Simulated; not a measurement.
# How long does CCSD(T) take for B2Si2H6F2?

B2Si2H6F2 (SMILES B[SiH2]B[SiH](F)F) has 12 atoms, and is taken here as neutral and with spin multiplicity 1. A run at the CCSD(T)/def2-TZVPP level (292 basis functions) needed 3.1 min, on 4 threads of an Intel Xeon Platinum 8488C (Sapphire Rapids). Every run below took under five minutes.

Neighbour distances: Si–F 1.59 to 1.60 Å, B–Si 2.00 to 2.02 Å, Si–H 1.49 Å, B–H 1.19 to 1.20 Å. Single points, run with an electronic-structure code. Each run used 4 threads of an Intel Xeon Platinum 8488C (Sapphire Rapids).

| Method | Basis | Energy (hartree) | Correlation energy (hartree) | HOMO–LUMO gap (eV) | Dipole (D) | Wall time | Notes |
| --- | --- | --- | --- | --- | --- | --- | --- |
| LDA | def2-TZVPP (292 functions) | −827.94302 | – | 2.19 | – | 1.4 s |  |
| BLYP-D4 | def2-TZVPP (292 functions) | −832.11959 | – | 2.40 | – | 2.1 s |  |
| B97M-V | def2-TZVPP (292 functions) | −831.96102 | – | 2.79 | – | 7.0 s |  |
| r²SCAN-D4 | def2-TZVPP (292 functions) | −831.98490 | – | 2.79 | 1.82 | 3.8 s | also forces |
| BHLYP-D4 | def2-TZVPP (292 functions) | −832.07847 | – | 6.48 | – | 3.3 s |  |
| HSE06-D4 | def2-TZVPP (292 functions) | −831.62285 | – | 3.59 | – | 3.7 s |  |
| PBE0-D4 | def2-TZVPP (292 functions) | −831.64892 | – | 4.37 | – | 3.3 s |  |
| PBE-QIDH | def2-TZVPP (292 functions) | −831.44019 | – | – | – | 6.0 s | 14 frozen orbitals |
| MP2 | def2-QZVPP (548 functions) | −830.83996 | −1.00827 | – | – | 27 s | 14 frozen orbitals |
| RPA@PBE | def2-TZVPP (292 functions) | −831.30094 | −1.58266 | – | – | 7.5 s | 14 frozen orbitals |
| CCSD(T) | def2-TZVPP (292 functions) | −830.82267 | −1.02117 | – | – | 3.1 min | 14 frozen orbitals |

At the same numerical settings on the same kind of machine, PBE-QIDH/def2-TZVPP took about 4.1 times as long as LDA/def2-TZVPP, RPA@PBE/def2-TZVPP about 5.2 times and CCSD(T)/def2-TZVPP about 130 times. No ratio to LDA/def2-TZVPP is drawn for r²SCAN-D4/def2-TZVPP or MP2/def2-QZVPP, since the runs differ in settings.

The CCSD(T)/def2-TZVPP run was launched with `dft run in.yaml --threads 4 --pin off --events-out ev --progress --plain --max-ram 10444MiB`.

Times are wall-clock times, each measured once on a shared host, where other jobs can slow it. The times of the program are those of a development build of December 2026. Unless noted, its times include a search for a lower state from other starts. Results belong to these settings; their convergence is not shown here.
